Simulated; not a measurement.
How long does PBE0 take for C5H15MoO5?

C5H15MoO5 has 26 atoms, and is taken here with a charge of −1 and with spin multiplicity 3, which need not be its ground state. A run at the PBE0-D4/def2-TZVP level (440 basis functions) took 46 s, on 4 threads of an Arm Neoverse V1. Every run below took under a minute.

Neighbour distances: Mo–O 1.86 to 1.94 Å, C–O 1.40 to 1.41 Å, C–H 1.10 to 1.11 Å. Single points, computed with an electronic-structure code. Settings: def2-TZVP (440 functions); unrestricted; no search from other starts; core potential. Hardware for each run: 4 threads of an Arm Neoverse V1.

Method      Energy (hartree)  Wall time  Notes
PBE-D4      −643.63311        19 s       started from an earlier run
PBE0-D4     −643.60594        46 s
r²SCAN0-D4  −643.85660        56 s       started from an earlier run

No ratio to PBE-D4 is drawn for PBE0-D4 or r²SCAN0-D4, because of different settings or a start from an earlier run. The highest filled level lies above zero in at least one run, where the extra charge is then held only by the finite basis.

The PBE0-D4 run was launched with:
    dft run in.yaml --threads 4 --pin off --events-out ev --progress --plain --max-ram 6963MiB

Each time is the wall time of a single run on a host shared with other jobs, which makes it rough. The times of the program are those of a development build of December 2026. Results belong to these settings; their convergence is not shown here.
